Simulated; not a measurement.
# C3H9NSi: results and run times by method

C3H9NSi (SMILES CC1N[SiH]1C) has 14 atoms, and is taken here as neutral and with spin multiplicity 1. A run at the CCSD(T)/def2-TZVPP level (292 basis functions) took 4.1 min, on 4 threads of an Arm Neoverse V1. Every run below took under five minutes.

Neighbour distances include: Si–N 1.72 Å, Si–C 1.83 to 1.86 Å, C–N 1.50 Å, C–C 1.50 Å. Single points, computed with an electronic-structure code. Each one ran with 4 threads of an Arm Neoverse V1.

| Method | Basis | Energy (hartree) | Correlation energy (hartree) | HOMO–LUMO gap (eV) | Dipole (D) | Wall time | Notes |
| --- | --- | --- | --- | --- | --- | --- | --- |
| PBE-D4 | def2-TZVPP (292 functions) | −463.66523 | – | 4.93 | 0.82 | 3.1 s | also forces |
| r²SCAN-D4 | def2-TZVPP (292 functions) | −463.91195 | – | 5.47 | 0.88 | 5.5 s | also forces |
| B3LYP-D4 | def2-TZVPP (292 functions) | −464.08601 | – | 6.53 | 1.01 | 6.0 s | also forces |
| PBE0-D4 | def2-TZVPP (292 functions) | −463.71667 | – | 6.99 | – | 3.6 s |  |
| ωB97X-V | def2-TZVPP (292 functions) | −463.94516 | – | 11.29 | – | 9.5 s |  |
| B2PLYP | def2-TZVPP (292 functions) | −463.75974 | – | – | – | 7.0 s | 9 frozen orbitals |
| MP2 | def2-QZVPP (568 functions) | −463.20917 | −0.91206 | – | – | 31 s | 9 frozen orbitals |
| CCSD(T) | def2-TZVPP (292 functions) | −463.22190 | −0.94238 | – | – | 4.1 min | 9 frozen orbitals |

On like hardware and at like settings, r²SCAN-D4/def2-TZVPP took about 1.8 times as long as PBE-D4/def2-TZVPP, and B3LYP-D4/def2-TZVPP about 1.9 times. No ratio to PBE-D4/def2-TZVPP is drawn for the other higher levels, since the runs differ in settings.

The CCSD(T)/def2-TZVPP run was launched with `dft run in.yaml --threads 4 --pin off --events-out ev --progress --plain --max-ram 10444MiB`.

Times are wall-clock times, each measured once on a shared host, where other jobs can slow it. The times of the program are those of a development build of December 2026. Unless noted, its times include a search for a lower state from other starts. Results belong to these settings; their convergence is not shown here.
